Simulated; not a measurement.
CH4BClO: results and run times by method

CH4BClO has 8 atoms, and is taken here as neutral and with spin multiplicity 1. A run at the CCSD(T)/def2-TZVPP level (191 basis functions) needed 66 s, on 2 threads of an Arm Neoverse V2. Every run below took under five minutes.

Neighbour distances include: B–Cl 1.77 Å, B–O 1.59 Å, B–C 1.41 Å, O–H 0.97 Å. Single points, run with an electronic-structure code. Hardware for each run: 2 threads of an Arm Neoverse V2.

Method     Basis                       Energy (hartree)  Correlation energy (hartree)  HOMO–LUMO gap (eV)  Wall time  Notes
LDA        def2-TZVPP (191 functions)  −598.17275        –                             –                   1.2 s
PBE-D4     def2-TZVPP (191 functions)  −600.49731        –                             –                   2.0 s
B97M-V     def2-TZVPP (191 functions)  −600.72862        –                             –                   8.5 s
r²SCAN-D4  def2-TZVPP (191 functions)  −600.74961        –                             –                   4.6 s
HF         STO-3G (28 functions)       −592.49885        –                             –                   0.10 s
B3LYP-D4   def2-TZVPP (191 functions)  −600.88872        –                             –                   3.1 s
PBE0-D4    def2-TZVPP (191 functions)  −600.54487        –                             4.80                2.7 s
ωB97M-V    def2-TZVPP (191 functions)  −600.77775        –                             –                   9.5 s
PBE-QIDH   def2-TZVPP (191 functions)  −600.43756        –                             –                   6.0 s      8 frozen orbitals
MP2        def2-QZVPP (361 functions)  −600.09746        −0.77177                      –                   19 s       8 frozen orbitals
RPA@PBE    def2-TZVPP (191 functions)  −600.41982        −1.15351                      –                   6.0 s      8 frozen orbitals
CCSD(T)    def2-TZVPP (191 functions)  −600.08576        −0.77952                      –                   66 s       8 frozen orbitals

On like hardware and at like settings, PBE-QIDH/def2-TZVPP took about 3.0 times as long as PBE-D4/def2-TZVPP, RPA@PBE/def2-TZVPP about 3.0 times and CCSD(T)/def2-TZVPP about 33 times. No ratio to PBE-D4/def2-TZVPP is drawn for MP2/def2-QZVPP, since the runs differ in settings.

The CCSD(T)/def2-TZVPP run was launched with:
    dft run in.yaml --threads 2 --pin off --events-out ev --progress --plain --max-ram 4352MiB

Each time is the wall time of a single run on a host shared with other jobs, which makes it rough. The program was a development build of December 2026, and later builds may differ in speed. Unless noted, its times include a search for a lower state from other starts. The results hold for the settings shown, and need not be converged.
